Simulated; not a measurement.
# What HF and r²SCAN cost for C2H2AlP

C2H2AlP (SMILES C#C[P-][AlH+]) has 6 atoms, and is taken here as neutral and with spin multiplicity 1. A run at the r²SCAN-D4/def2-SVP level (74 basis functions) needed 2.2 s, on 1 thread of an Arm Neoverse V1. Every run below took under ten seconds.

Neighbour distances include: Al–P 2.19 Å, C–P 1.77 Å, C–C 1.21 Å, Al–H 1.60 Å. Single points, run with an electronic-structure code. Hardware for each run: 1 thread of an Arm Neoverse V1.
- r²SCAN-D4 (def2-SVP, 74 functions; no search from other starts): 2.2 s; energy −660.74364 hartree
- HF (STO-3G, 30 functions): 0.16 s; energy −651.72924 hartree

No cost ratio is given, since the runs differ in settings.

The r²SCAN-D4/def2-SVP run was launched with `dft run input.yaml --threads 1 --pin off --max-ram 2610MiB --events-out events.jsonl --progress --plain --runs-dir runs`.

Each time is the wall time of a single run on a host shared with other jobs, which makes it rough. The times of the program are those of a development build of December 2026. Unless noted, its times include a search for a lower state from other starts. The results hold for the settings shown, and need not be converged.
